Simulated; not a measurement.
# Timings for C4H18N4NiO2: PBE, RPA@PBE and more

C4H18N4NiO2 has 29 atoms, and is taken here as neutral and with spin multiplicity 3, which need not be its ground state. A run at the RPA@PBE/def2-TZVP level (463 basis functions) needed 6.5 s, on one NVIDIA H100 GPU and 2 threads of an AMD EPYC 7R13 (Zen 3), building on an earlier run. Every run below took under ten seconds.

Neighbour distances include: Ni–O 2.05 Å, Ni–N 2.12 to 2.13 Å, C–N 1.46 Å, C–C 1.53 Å. Single points, run with an electronic-structure code. Settings: unrestricted; no search from other starts. Each one ran with one NVIDIA H100 GPU and 2 threads of an AMD EPYC 7R13 (Zen 3).

| Method | Basis | Energy (hartree) | Correlation energy (hartree) | Dipole (D) | Wall time | Notes |
| --- | --- | --- | --- | --- | --- | --- |
| PBE-D4 | def2-TZVP (463 functions) | −2040.48162 | – | 1.14 | 4.7 s | density fitting; started from an earlier run; also forces |
| r²SCAN-D4 | def2-TZVP (463 functions) | −2041.05116 | – | – | 5.0 s | density fitting; started from an earlier run |
| HF | STO-3G (86 functions) | −2012.79969 | – | – | 1.7 s |  |
| PBE0-D4 | def2-TZVP (463 functions) | −2040.51268 | – | – | 3.9 s | density fitting; started from an earlier run |
| MP2 | def2-TZVP (463 functions) | −2039.20175 | −2.61119 | – | 4.6 s | 15 frozen orbitals; started from an earlier run |
| RPA@PBE | def2-TZVP (463 functions) | −2040.43504 | −4.09524 | – | 6.5 s | 15 frozen orbitals; started from an earlier run |

No ratio to PBE-D4/def2-TZVP is drawn for the higher levels, since the runs differ in settings. ⟨S²⟩ of the unrestricted determinant reaches 3.01, against 2.00 for a pure spin state.

Another geometry was used too. Neighbour distances include: Ni–O 2.04 to 2.07 Å, Ni–N 1.99 to 2.17 Å, C–N 1.42 to 1.52 Å, C–C 1.48 to 1.57 Å. The geometry need not be a minimum. Single point, run with an electronic-structure code. Settings: def2-mTZVPP (343 functions); unrestricted; no search from other starts. PBE0-DH (15 frozen orbitals) took 7.0 s on one NVIDIA H100 GPU and 2 threads of an AMD EPYC 7R13 (Zen 3). Result: energy −2040.34126 hartree.

The RPA@PBE/def2-TZVP run was launched with `dft run in.yaml --threads 2 --pin off --events-out ev --progress --plain --max-ram 22528MiB --backend cuda --devices 0, --max-vram 18GiB`.

Each time is the wall time of a single run on a host shared with other jobs, which makes it rough. Other jobs may have used the GPU too. The program was a development build of December 2026, and later builds may differ in speed. Results belong to these settings; their convergence is not shown here.
